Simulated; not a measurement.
Timings for C4H7BrSi: HF and r²SCAN

C4H7BrSi (SMILES C=C([SiH3])C(=C)Br) has 13 atoms, and is taken here as neutral and with spin multiplicity 1. A run at the r²SCAN-D4/def2-SVP level (141 basis functions) needed 3.3 s, on 2 threads of an Intel Xeon Platinum 8259CL (Cascade Lake).

Neighbour distances include: C–Br 1.92 Å, Si–C 1.90 Å, C–C 1.32 to 1.46 Å, Si–H 1.46 Å. Single points, computed with an electronic-structure code. Each run used 2 threads of an Intel Xeon Platinum 8259CL (Cascade Lake).

Method     Basis                     Energy (hartree)  HOMO–LUMO gap (eV)  Wall time  Notes
r²SCAN-D4  def2-SVP (141 functions)  −3019.58176       4.19                3.3 s      no search from other starts
HF         STO-3G (54 functions)     −2983.89225       –                   0.61 s

No cost ratio is given, since the runs differ in settings.

The r²SCAN-D4/def2-SVP run was launched with:
    dft run input.yaml --threads 2 --pin off --max-ram 5220MiB --events-out events.jsonl --progress --plain --runs-dir runs

Times are wall-clock times, each measured once on a shared host, where other jobs can slow it. The times of the program are those of a development build of December 2026. Unless noted, its times include a search for a lower state from other starts. Results belong to these settings; their convergence is not shown here.
